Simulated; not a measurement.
# How long does r²SCAN take for TaMo2?

The system is a crystal of composition TaMo2. A run at the r²SCAN level (3 atoms, 16×16×16 k mesh) finished in 45 s, on 1 thread of an Arm Neoverse V2. Every run below took under five minutes.

Cell: 3 atoms, space group I4/mmm, edges of 5.334 Å, angles of 145.1°, 145.1° and 50.2°, 16.50 Å³ per atom. Single points with forces and stress, computed with an electronic-structure code. Settings: a 16×16×16 k mesh; no spin polarisation. Each one ran with 1 thread of an Arm Neoverse V2.

| Method | Basis | Gap (eV) | Pressure (GPa) | Largest force (eV/Å) | Wall time | Notes |
| --- | --- | --- | --- | --- | --- | --- |
| PBE | PAW, 420 eV | none | 0.0 | 0.001 | 84 s | also bands on a path, DOS, Bader charges, populations and fields on a grid |
| r²SCAN | PAW, 500 eV | none | −2.9 | 0.063 | 45 s |  |

No ratio is drawn from the two times, since the runs differ in settings.

The r²SCAN run was launched with `dft run input.yaml --threads 1 --pin off --max-ram 2560MiB --backend cpu --events-out ev --progress --plain --runs-dir out`.

Times are wall-clock times, each measured once on a shared host, where other jobs can slow it. The program was a development build of December 2026, and later builds may differ in speed. The results hold for the settings shown, and need not be converged.
